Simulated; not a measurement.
# What PBEsol and HSE06 cost for Ta8SO19

The system is a supercell of composition Ta8SO19. A run at the HSE06 level (28 atoms, 1×1×1 shifted k mesh) finished in 40 s, on 8 threads of an Intel Xeon Platinum 8259CL (Cascade Lake), building on an earlier run. Every run below took under a minute.

Cell: 28 atoms, edges of 12.505, 6.727 and 13.272 Å, angles of 68.6°, 30.1° and 81.3°, 17.42 Å³ per atom. Single points with forces, computed with an electronic-structure code. Settings: a 1×1×1 shifted k mesh; no spin polarisation.
- PBEsol (plane waves to 550 eV with PAW (an earlier set)): 4.7 s on one NVIDIA H100 GPU and 2 threads of an AMD EPYC 7R13 (Zen 3); gap 2.37 eV, largest force 0.023 eV/Å
- r²SCAN (plane waves to 500 eV with PAW (an earlier set)): 3.6 s on one NVIDIA H100 GPU and 2 threads of an AMD EPYC 7R13 (Zen 3); gap 2.76 eV, largest force 0.171 eV/Å
- HSE06 (plane waves to 420 eV with PAW (an earlier set); started from an earlier run; also populations and analysis of states): 40 s on 8 threads of an Intel Xeon Platinum 8259CL (Cascade Lake); gap 3.57 eV, largest force 0.328 eV/Å
- HSE06 (plane waves to 420 eV with PAW (an earlier set); started from an earlier run; also populations and analysis of states): 14 s on one NVIDIA H100 GPU and 2 threads of an AMD EPYC 7R13 (Zen 3); gap 3.57 eV, largest force 0.328 eV/Å

No ratio to PBEsol is drawn for r²SCAN, HSE06 (CPU) or HSE06 (GPU), since the runs differ in hardware or settings.

The HSE06 (CPU) run was launched with `dft run input.yaml --threads 8 --pin off --max-ram 19783MiB --backend cpu --events-out ev --progress --plain --runs-dir out`.

Times are wall-clock times, each measured once on a shared host, where other jobs can slow it. Other jobs may have used the GPU too. The times of the program are those of a development build of December 2026. Gaps lie between the cell's highest filled and lowest empty level on the k mesh. The 1×1×1 mesh is coarse, and a denser one would cost more. The results hold for the settings shown, and need not be converged.
